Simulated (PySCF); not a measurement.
# C4N4Tl at 2 levels of theory: results, times and hardware

C4N4Tl has 9 atoms, and is taken here with a charge of −1 and with spin multiplicity 1. A run at the CAM-B3LYP level (138 basis functions) took 20 s in PySCF, on 4 threads of an Intel Xeon at 2.5 GHz (Skylake/Cascade Lake), building on an earlier run. Every run below took under a minute.

Neighbour distances: Tl–N 2.15 Å, C–N 1.18 Å. Single points with forces, computed with PySCF 2.14.0. Settings: Tl def2-SVP with ECP60, N def2-SVP, C def2-SVP (138 functions); density fitting; started from an earlier run. Each one ran with 4 threads of an Intel Xeon at 2.5 GHz (Skylake/Cascade Lake).

| Method | Energy (hartree) | HOMO–LUMO gap (eV) | Wall time |
| --- | --- | --- | --- |
| PBE | −543.18451 | 3.71 | 14 s |
| CAM-B3LYP | −543.38546 | 8.90 | 20 s |

No cost ratio is given, because of a start from an earlier run.

The CAM-B3LYP run was launched with `OMP_NUM_THREADS=4 python run.py`.

Each time is the wall time of a single run on a host shared with other jobs, which makes it rough. The results hold for the settings shown, and need not be converged.
